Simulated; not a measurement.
# Li6H6: results and run times by method

Li6H6 has 12 atoms, and is taken here as neutral and with spin multiplicity 3, which need not be its ground state. A run at the PBE0-D4/def2-TZVP level (120 basis functions) took 6.0 s, on 4 threads of an Arm Neoverse V1. Every run below took under ten seconds.

Neighbour distances: Li–Li 2.52 to 3.03 Å, Li–H 1.79 to 1.89 Å. Single points, computed with an electronic-structure code. Settings: def2-TZVP (120 functions); unrestricted; no search from other starts. Each run used 4 threads of an Arm Neoverse V1.
- PBE-D4 (started from an earlier run): 2.4 s; energy −48.51237 hartree
- r²SCAN-D4 (started from an earlier run): 9.0 s; energy −48.62035 hartree
- PBE0-D4: 6.0 s; energy −48.52766 hartree

No ratio to PBE-D4 is drawn for r²SCAN-D4 or PBE0-D4, because of different settings or a start from an earlier run.

The PBE0-D4 run was launched with `dft run in.yaml --threads 4 --pin off --events-out ev --progress --plain --max-ram 3916MiB`.

Each time is the wall time of a single run on a host shared with other jobs, which makes it rough. The times of the program are those of a development build of December 2026. Results belong to these settings; their convergence is not shown here.
